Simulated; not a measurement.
# The cost of calculations on C3H3BBe

C3H3BBe has 8 atoms, and is taken here as neutral and with spin multiplicity 1. A run at the r²SCAN-D4/def2-SVP level (80 basis functions) finished in 2.2 s, on 2 threads of an Intel Xeon at 2.5 GHz (Skylake/Cascade Lake). Every run below took under ten seconds.

Neighbour distances include: C–C 1.35 to 1.57 Å, B–C 1.48 to 1.70 Å, Be–C 1.73 to 1.75 Å, C–H 1.07 to 1.08 Å. Single points, run with an electronic-structure code. Hardware for each run: 2 threads of an Intel Xeon at 2.5 GHz (Skylake/Cascade Lake).
- r²SCAN-D4 (def2-SVP, 80 functions; no search from other starts): 2.2 s; energy −155.34526 hartree, HOMO–LUMO gap 3.65 eV
- HF (STO-3G, 28 functions): 0.45 s; energy −152.55826 hartree

No cost ratio is given, since the runs differ in settings.

The r²SCAN-D4/def2-SVP run was launched with `dft run input.yaml --threads 2 --pin off --max-ram 4350MiB --events-out events.jsonl --progress --plain --runs-dir runs`.

Each time is the wall time of a single run on a shared host, where other jobs can slow it. The program was a development build of December 2026, and later builds may differ in speed. Unless noted, its times include a search for a lower state from other starts. The results hold for the settings shown, and need not be converged.
